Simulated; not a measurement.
# What PBE and CCSD(T) cost for HfN2H5OCl

HfN2H5OCl (SMILES [NH2][Hf]([NH2])([OH])[Cl]) has 10 atoms, and is taken here as neutral and with spin multiplicity 1. A run at the CCSD(T)/def2-TZVPP level (261 basis functions) took 7.5 s, on one NVIDIA H100 GPU and 2 threads of an AMD EPYC 7R13 (Zen 3). Every run below took under a minute.

Neighbour distances include: Hf–Cl 2.38 Å, Hf–O 1.92 Å, Hf–N 2.02 to 2.03 Å, O–H 0.95 Å. Single points, run with an electronic-structure code. Settings: core potential.

| Method | Basis | Energy (hartree) | Correlation energy (hartree) | HOMO–LUMO gap (eV) | Dipole (D) | Wall time | Hardware | Notes |
| --- | --- | --- | --- | --- | --- | --- | --- | --- |
| PBE-D4 | def2-TZVPP (261 functions) | −695.92688 | – | 4.98 | 3.20 | 5.5 s | 2 threads, AMD EPYC 7R13 (Zen 3) | also forces |
| r²SCAN-D4 | def2-TZVPP (261 functions) | −696.20205 | – | 5.55 | 3.26 | 10 s | 2 threads, AMD EPYC 7R13 (Zen 3) | also forces |
| B3LYP-D4 | def2-TZVPP (261 functions) | −696.35241 | – | 6.72 | 3.19 | 11 s | 2 threads, AMD EPYC 7R13 (Zen 3) | also forces |
| PBE0-D4 | def2-TZVPP (261 functions) | −695.93356 | – | 7.27 | – | 6.5 s | 2 threads, AMD EPYC 7R13 (Zen 3) |  |
| ωB97M-V | def2-TZVPP (261 functions) | −696.13429 | – | 10.82 | 3.17 | 24 s | 2 threads, AMD EPYC 7R13 (Zen 3) | also forces |
| B2PLYP | def2-TZVPP (261 functions) | −695.93821 | – | – | – | 13 s | 2 threads, AMD EPYC 7R13 (Zen 3) | 8 frozen orbitals |
| MP2 | def2-QZVPP (472 functions) | −695.33291 | −1.30761 | – | – | 8.0 s | 1 × NVIDIA H100 + 2 threads, AMD EPYC 7R13 (Zen 3) | 8 frozen orbitals |
| CCSD(T) | def2-TZVPP (261 functions) | −695.26409 | −1.26139 | – | – | 7.5 s | 1 × NVIDIA H100 + 2 threads, AMD EPYC 7R13 (Zen 3) | 8 frozen orbitals |

With matching settings and hardware, r²SCAN-D4/def2-TZVPP took about 1.8 times as long as PBE-D4/def2-TZVPP, and ωB97M-V/def2-TZVPP about 4.3 times. No ratio to PBE-D4/def2-TZVPP is drawn for some of the others, since the runs differ in hardware or settings.

The CCSD(T)/def2-TZVPP run was launched with `dft run in.yaml --threads 2 --pin off --events-out ev --progress --plain --max-ram 32768MiB --backend cuda --devices 0, --max-vram 18GiB`.

Times are wall-clock times, each measured once on a shared host, where other jobs can slow it. Other jobs may have used the GPU too. The times of the program are those of a development build of December 2026. Unless noted, its times include a search for a lower state from other starts. The results hold for the settings shown, and need not be converged.
